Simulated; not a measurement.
# The cost of calculations on C2H5AlBrF

C2H5AlBrF (SMILES [CH3][Al]([Br])[CH2]F) has 10 atoms, and is taken here as neutral and with spin multiplicity 1. A run at the CCSD(T)/def2-SVP level (117 basis functions) finished in 11 s, on 2 threads of an Intel Xeon 6975P-C (Granite Rapids). Every run below took under a minute.

Neighbour distances: Al–Br 2.27 Å, Al–C 1.94 to 1.98 Å, C–F 1.39 Å, C–H 1.10 to 1.11 Å. Single points, run with an electronic-structure code. Each one ran with 2 threads of an Intel Xeon 6975P-C (Granite Rapids).
- MP2 (def2-TZVPP, 253 functions; 17 frozen orbitals): 5.4 s; energy −2993.51728 hartree, correlation energy −0.94411 hartree
- CCSD(T) (def2-SVP, 117 functions; 17 frozen orbitals): 11 s; energy −2992.77046 hartree, correlation energy −0.81241 hartree

No cost ratio is given, since the runs differ in settings.

The CCSD(T)/def2-SVP run was launched with `dft run input.yaml --threads 2 --pin off --max-ram 5220MiB --events-out events.jsonl --progress --plain --runs-dir runs`.

Times are wall-clock times, each measured once on a shared host, where other jobs can slow it. The program was a development build of December 2026, and later builds may differ in speed. Unless noted, its times include a search for a lower state from other starts. Results belong to these settings; their convergence is not shown here.
